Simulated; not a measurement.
The cost of calculations on KH2Se

KH2Se has 4 atoms, and is taken here with a charge of +1 and with spin multiplicity 1. A run at the CCSD(T)/def2-TZVPPD level (127 basis functions) needed 12 s, on 2 threads of an Arm Neoverse V1. Every run below took under a minute.

Neighbour distances: K–Se 3.41 Å, Se–H 1.47 Å. Single points, run with an electronic-structure code. Each run used 2 threads of an Arm Neoverse V1.

Method     Basis                        Energy (hartree)  Correlation energy (hartree)  HOMO–LUMO gap (eV)  Wall time  Notes
PBE-D4     def2-TZVPPD (127 functions)  −3001.93123       –                             –                   1.6 s
revPBE-D4  def2-TZVPPD (127 functions)  −3002.22016       –                             –                   1.6 s
B97M-V     def2-TZVPPD (127 functions)  −3001.92515       –                             –                   8.0 s
r²SCAN-D4  def2-TZVPPD (127 functions)  −3002.46761       –                             –                   3.1 s
HSE06-D4   def2-TZVPPD (127 functions)  −3002.05437       –                             –                   2.2 s
PBE0-D4    def2-TZVPPD (127 functions)  −3002.05996       –                             6.51                2.0 s
ωB97M-V    def2-TZVPPD (127 functions)  −3002.34697       –                             –                   9.0 s
B2PLYP     def2-TZVPPD (127 functions)  −3001.98615       –                             –                   3.4 s      14 frozen orbitals
MP2        def2-QZVPPD (234 functions)  −3000.87580       −0.79247                      –                   6.0 s      14 frozen orbitals
CCSD(T)    def2-TZVPPD (127 functions)  −3000.50311       −0.47837                      –                   12 s       14 frozen orbitals

At the same numerical settings on the same kind of machine, ωB97M-V/def2-TZVPPD took about 5.8 times as long as PBE-D4/def2-TZVPPD, B2PLYP/def2-TZVPPD about 2.2 times and CCSD(T)/def2-TZVPPD about 7.4 times. No ratio to PBE-D4/def2-TZVPPD is drawn for MP2/def2-QZVPPD, since the runs differ in settings.

The CCSD(T)/def2-TZVPPD run was launched with:
    dft run in.yaml --threads 2 --pin off --events-out ev --progress --plain --max-ram 5222MiB

Each time is the wall time of a single run on a shared host, where other jobs can slow it. The times of the program are those of a development build of December 2026. Unless noted, its times include a search for a lower state from other starts. Results belong to these settings; their convergence is not shown here.
